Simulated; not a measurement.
# What HF and r²SCAN cost for InGaGeH3Cl

InGaGeH3Cl has 7 atoms, and is taken here as neutral and with spin multiplicity 1. A run at the r²SCAN-D4/def2-SVP level (123 basis functions) finished in 2.2 s, on 2 threads of an Intel Xeon Platinum 8488C (Sapphire Rapids). Every run below took under ten seconds.

Neighbour distances include: In–Ge 3.23 Å, In–Cl 2.71 Å, Ge–Cl 2.61 Å, Ga–Cl 2.40 Å. No bond of normal length joins InGaGeHCl, H and H, which come within 2.00 Å. Single points, computed with an electronic-structure code. Each run used 2 threads of an Intel Xeon Platinum 8488C (Sapphire Rapids).
- r²SCAN-D4 (def2-SVP, 123 functions; no search from other starts; core potential): 2.2 s; energy −4653.36700 hartree, HOMO–LUMO gap 2.35 eV
- HF (STO-3G, 75 functions): 7.5 s; energy −10091.60382 hartree

No cost ratio is given, since the runs differ in settings.

The r²SCAN-D4/def2-SVP run was launched with `dft run input.yaml --threads 2 --pin off --max-ram 4350MiB --events-out events.jsonl --progress --plain --runs-dir runs`.

Each time is the wall time of a single run on a host shared with other jobs, which makes it rough. The program was a development build of December 2026, and later builds may differ in speed. Unless noted, its times include a search for a lower state from other starts. Results belong to these settings; their convergence is not shown here.
